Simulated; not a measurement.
# What LDA and PBE0 cost for CH4FO2Si

CH4FO2Si (SMILES [CH2][Si](O)(O)F) has 9 atoms, and is taken here as neutral and with spin multiplicity 4, which need not be its ground state. A run at the PBE0/def2-TZVPD level (236 basis functions) took 20 s, on 2 threads of an Arm Neoverse V2. Every run below took under a minute.

Neighbour distances include: Si–F 1.63 Å, Si–O 1.64 to 1.66 Å, Si–C 1.83 Å, O–H 0.96 Å. Single point, run with an electronic-structure code. Settings: def2-TZVPD (236 functions); unrestricted. PBE0 took 20 s on 2 threads of an Arm Neoverse V2. Result: energy −579.85570 hartree.

Another geometry was used too. Neighbour distances include: Si–F 1.60 Å, Si–O 1.62 to 1.64 Å, Si–C 1.82 Å, O–H 0.96 Å. Single point with forces, computed with an electronic-structure code. Settings: 6-31++G** (118 functions); unrestricted. LDA took 6.0 s on 4 threads of an Arm Neoverse V2. Result: energy −576.88950 hartree, dipole 3.00 D.

The PBE0/def2-TZVPD run was launched with `dft run input.yaml --threads 2 --pin off --max-ram 4350MiB --events-out events.jsonl --progress --plain --runs-dir runs`.

Each time is the wall time of a single run on a shared host, where other jobs can slow it. The program was a development build of December 2026, and later builds may differ in speed. Unless noted, its times include a search for a lower state from other starts. Results belong to these settings; their convergence is not shown here.
